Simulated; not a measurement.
# What PBEsol and r²SCAN cost for TaS3

The system is a crystal of composition TaS3. A relaxation of cell and atoms at the r²SCAN level (8 atoms, 8×10×4 k mesh) needed 5.2 min, on 2 threads of a virtual AMD Turin (Zen 5). Every run below took under ten minutes.

Starting cell: 8 atoms, space group P2_1/m, edges of 5.108, 3.584 and 9.163 Å, angles of 90°, 97.4° and 90°, 20.79 Å³ per atom. Relaxation of cell and atoms, run with an electronic-structure code. Settings: plane waves to 500 eV with PAW; an 8×10×4 k mesh; no spin polarisation. r²SCAN took 5.2 min on 2 threads of a virtual AMD Turin (Zen 5). Result: relaxed volume 18.66 Å³/atom, no gap.

Starting cell: 8 atoms, space group P2_1/m, edges of 4.808, 3.320 and 9.065 Å, angles of 90°, 98.1° and 90°, 17.90 Å³ per atom. Relaxation of cell and atoms, run with an electronic-structure code. Settings: plane waves to 420 eV with PAW; an 8×10×4 k mesh; no spin polarisation. PBEsol took 2.2 min on 2 threads of an Arm Neoverse V2. Result: relaxed volume 17.80 Å³/atom, no gap.

The r²SCAN run was launched with `dft run input.yaml --threads 2 --pin off --max-ram 5120MiB --backend cpu --events-out ev --progress --plain --runs-dir out`.

Times are wall-clock times, each measured once on a host shared with other jobs, which makes it rough. The program was a development build of December 2026, and later builds may differ in speed. Results belong to these settings; their convergence is not shown here.
